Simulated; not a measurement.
The cost of calculations on Si2H3OCl

Si2H3OCl has 7 atoms, and is taken here as neutral and with spin multiplicity 1. A run at the CCSD(T)/def2-TZVPP level (199 basis functions) took 77 s, on 2 threads of an Arm Neoverse V1. Every run below took under five minutes.

Neighbour distances include: Si–Cl 2.51 Å, Si–Si 2.22 Å, Si–O 1.65 Å, Cl–H 1.29 Å. Single points, run with an electronic-structure code. Settings: def2-TZVPP (199 functions). Each one ran with 2 threads of an Arm Neoverse V1.

Method     Energy (hartree)  Correlation energy (hartree)  HOMO–LUMO gap (eV)  Wall time  Notes
PBE-D4     −1115.67526       –                             –                   2.7 s
r²SCAN-D4  −1116.10610       –                             –                   6.0 s
B3LYP-D4   −1116.29498       –                             –                   3.9 s
PBE0-D4    −1115.75733       –                             3.21                4.2 s
ωB97M-V    −1116.13916       –                             –                   12 s
CCSD(T)    −1114.71622       −0.74212                      –                   77 s       16 frozen orbitals

With matching settings and hardware, r²SCAN-D4 took about 2.3 times as long as PBE-D4, ωB97M-V about 4.5 times and CCSD(T) about 29 times.

The CCSD(T) run was launched with:
    dft run in.yaml --threads 2 --pin off --events-out ev --progress --plain --max-ram 4352MiB

Each time is the wall time of a single run on a host shared with other jobs, which makes it rough. The times of the program are those of a development build of December 2026. Unless noted, its times include a search for a lower state from other starts. Results belong to these settings; their convergence is not shown here.
